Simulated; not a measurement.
Timings for CH4BClOS: PBE, CCSD(T) and more

CH4BClOS (SMILES COB(S)Cl) has 9 atoms, and is taken here as neutral and with spin multiplicity 1. A run at the CCSD(T)/def2-QZVPP level (431 basis functions) needed 21 s, on one NVIDIA H100 GPU and 2 threads of an AMD EPYC 7R13 (Zen 3). Every run below took under a minute.

Neighbour distances include: B–Cl 1.77 Å, B–S 1.80 Å, C–O 1.42 Å, B–O 1.34 Å. Single points, run with an electronic-structure code.

Method     Basis                       Energy (hartree)  Correlation energy (hartree)  HOMO–LUMO gap (eV)  Dipole (D)  Wall time  Hardware                                            Notes
PBE-D4     def2-TZVPP (233 functions)  −998.64945        –                             5.49                2.20        4.9 s      2 threads, AMD EPYC 7R13 (Zen 3)                    also forces
r²SCAN-D4  def2-TZVPP (233 functions)  −999.04522        –                             6.10                2.28        9.5 s      2 threads, AMD EPYC 7R13 (Zen 3)                    also forces
B3LYP-D4   def2-TZVPP (233 functions)  −999.22877        –                             7.24                2.22        8.0 s      2 threads, AMD EPYC 7R13 (Zen 3)                    also forces
PBE0-D4    def2-TZVPP (233 functions)  −998.73003        –                             7.70                –           6.0 s      2 threads, AMD EPYC 7R13 (Zen 3)
ωB97M-V    def2-TZVPP (233 functions)  −999.07926        –                             11.93               2.24        15 s       2 threads, AMD EPYC 7R13 (Zen 3)                    also forces
B2PLYP     def2-TZVPP (233 functions)  −998.81070        –                             –                   –           8.0 s      2 threads, AMD EPYC 7R13 (Zen 3)                    13 frozen orbitals
CCSD(T)    def2-QZVPP (431 functions)  −998.03288        −1.02678                      –                   –           21 s       1 × NVIDIA H100 + 2 threads, AMD EPYC 7R13 (Zen 3)  13 frozen orbitals

No ratio to PBE-D4/def2-TZVPP is drawn for the higher levels, because of different hardware or settings or possibly different loads on the hosts. A busy host probably lengthened the run of B2PLYP/def2-TZVPP.

Neighbour distances at the start include: B–Cl 1.75 Å, B–S 1.81 Å, C–O 1.42 Å, B–O 1.33 Å. Geometry optimisation, run with an electronic-structure code. Settings: def2-TZVP (191 functions). PBE0-D4 took 29 s on one NVIDIA H100 GPU and 2 threads of an AMD EPYC 7R13 (Zen 3). Result: energy −998.72842 hartree, dipole 2.28 D.

The CCSD(T)/def2-QZVPP run was launched with:
    dft run in.yaml --threads 2 --pin off --events-out ev --progress --plain --max-ram 22528MiB --backend cuda --devices 0, --max-vram 18GiB

Times are wall-clock times, each measured once on a host shared with other jobs, which makes it rough. Other jobs may have used the GPU too. The program was a development build of December 2026, and later builds may differ in speed. Unless noted, its times include a search for a lower state from other starts. Results belong to these settings; their convergence is not shown here.
